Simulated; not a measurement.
# The cost of calculations on C2H6GeOSi

C2H6GeOSi (SMILES C#[C][GeH]([OH])[SiH3]) has 11 atoms, and is taken here as neutral and with spin multiplicity 1. A run at the CCSD(T)/def2-SVP level (122 basis functions) took 18 s, on 2 threads of an Intel Xeon Platinum 8488C (Sapphire Rapids). Every run below took under a minute.

Neighbour distances include: Ge–Si 2.39 Å, Ge–O 1.79 Å, Ge–C 1.90 Å, C–C 1.22 Å. Single points, computed with an electronic-structure code. Each one ran with 2 threads of an Intel Xeon Platinum 8488C (Sapphire Rapids).

| Method | Basis | Energy (hartree) | Correlation energy (hartree) | Wall time | Notes |
| --- | --- | --- | --- | --- | --- |
| MP2 | def2-TZVPP (267 functions) | −2519.35290 | −0.92546 | 7.5 s | 17 frozen orbitals |
| CCSD(T) | def2-SVP (122 functions) | −2518.70476 | −0.83388 | 18 s | 17 frozen orbitals |

No ratio is drawn from the two times, since the runs differ in settings.

Another geometry was used too. Neighbour distances include: Ge–Si 2.35 Å, Ge–O 1.77 Å, Ge–C 1.91 Å, C–C 1.20 Å. Single point, run with an electronic-structure code. Settings: def2-SVP (122 functions); no search from other starts. r²SCAN-D4 took 2.3 s on 2 threads of an Intel Xeon Platinum 8488C (Sapphire Rapids). Result: energy −2520.89228 hartree, HOMO–LUMO gap 5.52 eV.

The CCSD(T)/def2-SVP run was launched with `dft run input.yaml --threads 2 --pin off --max-ram 5220MiB --events-out events.jsonl --progress --plain --runs-dir runs`.

Each time is the wall time of a single run on a host shared with other jobs, which makes it rough. The program was a development build of December 2026, and later builds may differ in speed. Unless noted, its times include a search for a lower state from other starts. Results belong to these settings; their convergence is not shown here.
